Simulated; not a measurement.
# The cost of calculations on GeHOCl2

GeHOCl2 (SMILES [OH][Ge]([Cl])[Cl]) has 5 atoms, and is taken here as neutral and with spin multiplicity 2. A run at the CCSD(T)/def2-TZVPP level (177 basis functions) finished in 3.2 min, on 4 threads of an Arm Neoverse V1. Every run below took under five minutes.

Neighbour distances: Ge–Cl 2.15 to 2.17 Å, Ge–O 1.77 Å, O–H 0.96 Å. Single points, run with an electronic-structure code. Settings: unrestricted. Hardware for each run: 4 threads of an Arm Neoverse V1.

| Method | Basis | Energy (hartree) | Correlation energy (hartree) | Dipole (D) | Wall time | Notes |
| --- | --- | --- | --- | --- | --- | --- |
| BLYP-D4 | def2-TZVPP (177 functions) | −3073.43376 | – | – | 2.4 s |  |
| revPBE-D4 | def2-TZVPP (177 functions) | −3073.03897 | – | – | 2.4 s |  |
| B97M-V | def2-TZVPP (177 functions) | −3072.72636 | – | – | 8.5 s |  |
| r²SCAN-D4 | def2-TZVPP (177 functions) | −3073.27778 | – | 1.91 | 6.5 s | also forces |
| BHLYP-D4 | def2-TZVPP (177 functions) | −3073.32685 | – | – | 3.9 s |  |
| HSE06-D4 | def2-TZVPP (177 functions) | −3072.72197 | – | – | 4.2 s |  |
| PBE0-D4 | def2-TZVPP (177 functions) | −3072.73960 | – | – | 3.9 s |  |
| B2PLYP | def2-TZVPP (177 functions) | −3072.70398 | – | – | 5.0 s | 20 frozen orbitals |
| MP2 | def2-QZVPP (316 functions) | −3071.20170 | −1.16207 | – | 16 s | 20 frozen orbitals |
| RPA@PBE | def2-TZVPP (177 functions) | −3071.22064 | −1.32487 | – | 3.9 s | 20 frozen orbitals |
| CCSD(T) | def2-TZVPP (177 functions) | −3070.87400 | −0.90558 | – | 3.2 min | 20 frozen orbitals |

No ratio to BLYP-D4/def2-TZVPP is drawn for the higher levels, because of different settings or searches for a lower state.

The CCSD(T)/def2-TZVPP run was launched with `dft run in.yaml --threads 4 --pin off --events-out ev --progress --plain --max-ram 10444MiB`.

Times are wall-clock times, each measured once on a shared host, where other jobs can slow it. The times of the program are those of a development build of December 2026. Unless noted, its times include a search for a lower state from other starts. Results belong to these settings; their convergence is not shown here.
